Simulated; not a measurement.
# GaAlPH at 2 levels of theory: results, times and hardware

GaAlPH has 4 atoms, and is taken here with a charge of +1 and with spin multiplicity 4, which need not be its ground state. A run at the CCSD(T)/cc-pVDZ level (68 basis functions) took 1.8 min, on 1 thread of an Intel Xeon at 2.5 GHz.

Neighbour distances: Ga–Al 2.54 Å, Al–P 2.18 Å, P–H 1.43 Å. Single points, run with an electronic-structure code. Settings: cc-pVDZ (68 functions). Each run used 1 thread of an Intel Xeon at 2.5 GHz.
- HF (unrestricted): 29 s; energy −2506.17011 hartree
- CCSD(T) (24 frozen orbitals; restricted open-shell; also forces): 1.8 min; energy −2506.38060 hartree, correlation energy −0.21968 hartree

No cost ratio is given, since the runs differ in settings.

The CCSD(T) run was launched with `dft run in.yaml --threads 1 --pin off --events-out ev --progress --plain --max-ram 2393MiB`.

Times are wall-clock times, each measured once on a host shared with other jobs, which makes it rough. The program was a development build of December 2026, and later builds may differ in speed. Unless noted, its times include a search for a lower state from other starts. The results hold for the settings shown, and need not be converged.
